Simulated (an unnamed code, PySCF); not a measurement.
# The cost of calculations on C3H5FS

C3H5FS (SMILES CC1SC1F) has 10 atoms, and is taken here as neutral and with spin multiplicity 1. A run at the CCSD(T)/def2-SVP level (99 basis functions) took 7.2 s in the unnamed code, on 2 threads of an Intel Xeon at 2.7 GHz.

Neighbour distances: C–S 1.81 to 1.85 Å, C–F 1.36 Å, C–C 1.48 to 1.51 Å, C–H 1.10 Å. Single points, computed with the unnamed code. Each run used 2 threads of an Intel Xeon at 2.7 GHz.
- MP2 (def2-TZVPP, 236 functions; 9 frozen orbitals): 6.6 s; energy −614.48013 hartree, correlation energy −0.93019 hartree
- CCSD(T) (def2-SVP, 99 functions; 9 frozen orbitals): 7.2 s; energy −613.95550 hartree, correlation energy −0.79874 hartree

No ratio is drawn from the two times, since the runs differ in settings.

Another geometry was used too. Neighbour distances: C–S 1.80 to 1.82 Å, C–F 1.35 Å, C–C 1.48 to 1.50 Å, C–H 1.09 Å. TDDFT calculation with polarisability, run with PySCF 2.14.0 (with in-house routines). Settings: def2-SVPD (150 functions); density fitting; PBE0 (6 singlets and 2 triplets). Result: lowest singlet excitation 5.11 eV, HOMO–LUMO gap 6.91 eV.

Neighbour distances: C–S 1.80 to 1.82 Å, C–F 1.35 Å, C–C 1.48 to 1.50 Å, C–H 1.09 Å. Single point, run with the unnamed code. Settings: def2-SVP (99 functions); no search from other starts. r²SCAN-D4 took 1.5 s on 2 threads of an Intel Xeon at 2.7 GHz. Result: energy −614.90732 hartree.

The CCSD(T)/def2-SVP run was launched with `dft run input.yaml --threads 2 --pin off --max-ram 4350MiB --events-out events.jsonl --progress --plain --runs-dir runs`.

Each time is the wall time of a single run on a shared host, where other jobs can slow it. The unnamed code was a development build of December 2026, and later builds may differ in speed. Unless noted, its times include a search for a lower state from other starts. The results hold for the settings shown, and need not be converged.
